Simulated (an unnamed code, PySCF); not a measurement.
# The cost of calculations on CH6BNO

CH6BNO has 10 atoms, and is taken here as neutral and with spin multiplicity 1. A run at the CCSD(T)/def2-TZVPP level (208 basis functions) finished in 59 s in the unnamed code, on 2 threads of an AMD EPYC 7B13 (Zen 3).

Neighbour distances include: B–O 1.35 Å, C–N 1.46 Å, B–C 1.57 Å, O–H 0.96 Å. Single points, run with the unnamed code. Each run used 2 threads of an AMD EPYC 7B13 (Zen 3).

| Method | Basis | Energy (hartree) | Correlation energy (hartree) | HOMO–LUMO gap (eV) | Dipole (D) | Wall time | Notes |
| --- | --- | --- | --- | --- | --- | --- | --- |
| LDA | def2-TZVPP (208 functions) | −194.99517 | – | 4.00 | – | 1.1 s |  |
| BLYP-D4 | def2-TZVPP (208 functions) | −196.60426 | – | 4.20 | – | 1.9 s |  |
| B97M-V | def2-TZVPP (208 functions) | −196.63983 | – | 5.01 | – | 7.0 s |  |
| r²SCAN-D4 | def2-TZVPP (208 functions) | −196.55031 | – | 4.89 | 1.48 | 3.6 s | also forces |
| CAM-B3LYP-D4 | def2-TZVPP (208 functions) | −196.58041 | – | 9.24 | – | 2.6 s |  |
| HSE06-D4 | def2-TZVPP (208 functions) | −196.42468 | – | 5.91 | – | 2.4 s |  |
| PBE0-D4 | def2-TZVPP (208 functions) | −196.43572 | – | 6.71 | – | 2.2 s |  |
| B2PLYP | def2-TZVPP (208 functions) | −196.50587 | – | – | – | 4.0 s | 4 frozen orbitals |
| MP2 | def2-QZVPP (408 functions) | −196.27470 | −0.78346 | – | – | 16 s | 4 frozen orbitals |
| RPA@PBE | def2-TZVPP (208 functions) | −196.62939 | −1.18712 | – | – | 4.6 s | 4 frozen orbitals |
| CCSD(T) | def2-TZVPP (208 functions) | −196.27141 | −0.78992 | – | – | 59 s | 4 frozen orbitals |

With matching settings and hardware, B2PLYP/def2-TZVPP took about 3.6 times as long as LDA/def2-TZVPP, RPA@PBE/def2-TZVPP about 4.1 times and CCSD(T)/def2-TZVPP about 53 times. No ratio to LDA/def2-TZVPP is drawn for r²SCAN-D4/def2-TZVPP or MP2/def2-QZVPP, since the runs differ in settings.

Another geometry was used too. Neighbour distances include: C–N 1.48 Å, B–O 1.36 Å, B–C 1.57 Å, O–H 0.96 Å. Single points, computed with PySCF 2.14.0. Each run used 1 thread of an Intel Xeon at 2.7 GHz.

| Method | Basis | Energy (hartree) | Correlation energy (hartree) | HOMO–LUMO gap (eV) | Dipole (D) | Notes |
| --- | --- | --- | --- | --- | --- | --- |
| HF | 6-311+G** (124 functions) | −195.45087 | – | 11.55 | 2.61 | also forces |
| PBE0 | 6-311+G** (124 functions) | −196.40607 | – | 6.29 | 2.35 | also forces |
| CCSD(T) | pcseg-1 (86 functions) | −195.98108 | −0.64054 | – | – | 4 frozen orbitals |

The CCSD(T)/def2-TZVPP run was launched with `dft run in.yaml --threads 2 --pin off --events-out ev --progress --plain --max-ram 4352MiB`.

Each time is the wall time of a single run on a host shared with other jobs, which makes it rough. The times of the unnamed code are those of a development build of December 2026. Unless noted, its times include a search for a lower state from other starts. Results belong to these settings; their convergence is not shown here.
